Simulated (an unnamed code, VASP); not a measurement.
# Ga4AsN3: results and run times by method

The system is a crystal of composition Ga4AsN3. A run at the HSE06 level (8 atoms, 4×4×4 k mesh) took 3.2 min in the unnamed code, on 4 threads of an Arm Neoverse V1.

Cell: 8 atoms, space group Amm2, edges of 3.374, 5.914 and 5.914 Å, angles of 70.8°, 90° and 90°, 13.93 Å³ per atom. Single points with forces, stress and bands on a path, run with the unnamed code. Settings: no spin polarisation. Each run used 4 threads of an Arm Neoverse V1.
- PBE (plane waves to 420 eV with PAW; 8×6×6 mesh): 19 s; no gap, pressure 4.9 GPa, largest force 0.254 eV/Å
- r²SCAN (plane waves to 500 eV with PAW; 8×6×6 mesh; also fields on a grid): 35 s; no gap, pressure −0.1 GPa, largest force 0.067 eV/Å
- HSE06 (plane waves to 420 eV with PAW; 4×4×4 mesh; also fields on a grid): 3.2 min; no gap, pressure 0.1 GPa, largest force 0.153 eV/Å

No ratio to PBE is drawn for r²SCAN or HSE06, since the runs differ in settings.

Starting cell: 8 atoms, space group Amm2, edges of 3.402, 6.001 and 6.001 Å, angles of 70.7°, 90° and 90°, 14.45 Å³ per atom. Relaxation of cell and atoms, run with VASP 6.6.1. Settings: plane waves to 600 eV with PAW (As, Ga_d, N); an 8×4×4 k mesh; no spin polarisation; r²SCAN. Result: relaxed volume 13.98 Å³/atom, no gap.

The HSE06 run was launched with `dft run input.yaml --threads 4 --pin off --max-ram 6451MiB --backend cpu --events-out ev --progress --plain --runs-dir out`.

Each time is the wall time of a single run on a shared host, where other jobs can slow it. The unnamed code was a development build of December 2026, and later builds may differ in speed. The 4×4×4 mesh is coarse, and a denser one would cost more. The results hold for the settings shown, and need not be converged.
